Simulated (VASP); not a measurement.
# Zn3P2O8: results and run times by method

The system is a periodic cell of composition Zn3P2O8. A run at the r²SCAN level (26 atoms, 5×5×2 k mesh) finished in 8.7 min in VASP, on one NVIDIA H100 GPU and 4 MPI ranks on an AMD EPYC 7R13 (Zen 3).

Cell: 26 atoms, space group C2/c, edges of 4.949, 4.949 and 15.040 Å, angles of 102.4°, 102.4° and 69.3°, 12.80 Å³ per atom. Single points with forces, stress and field gradients, computed with VASP 6.6.1. Settings: a 5×5×2 k mesh; no spin polarisation.

| Method | Basis | Gap (eV) | Pressure (GPa) | Largest force (eV/Å) | Wall time | Hardware |
| --- | --- | --- | --- | --- | --- | --- |
| PBE | PAW (O, P, Zn), 520 eV | 3.54 | 3.1 | 0.138 | 17 min | 1 × NVIDIA H100 + 1 MPI rank, AMD EPYC 7R13 (Zen 3) |
| r²SCAN | PAW (O, P, Zn), 580 eV | 4.11 | −3.1 | 0.687 | 8.7 min | 1 × NVIDIA H100 + 4 MPI ranks, AMD EPYC 7R13 (Zen 3) |

No cost ratio is given, since the runs differ in hardware and settings. The time of r²SCAN includes a first step with PBE, which took 4.3 min. A busy host probably lengthened the runs of PBE and r²SCAN.

Each step of the r²SCAN run was launched with `mpirun -np 4 vasp_std > vasp.out`.

Times are wall-clock times, each measured once on a host shared with other jobs, which makes it rough. Other jobs may have used the GPU too. Gaps are read on the k mesh, which can miss the band edges. The results hold for the settings shown, and need not be converged.
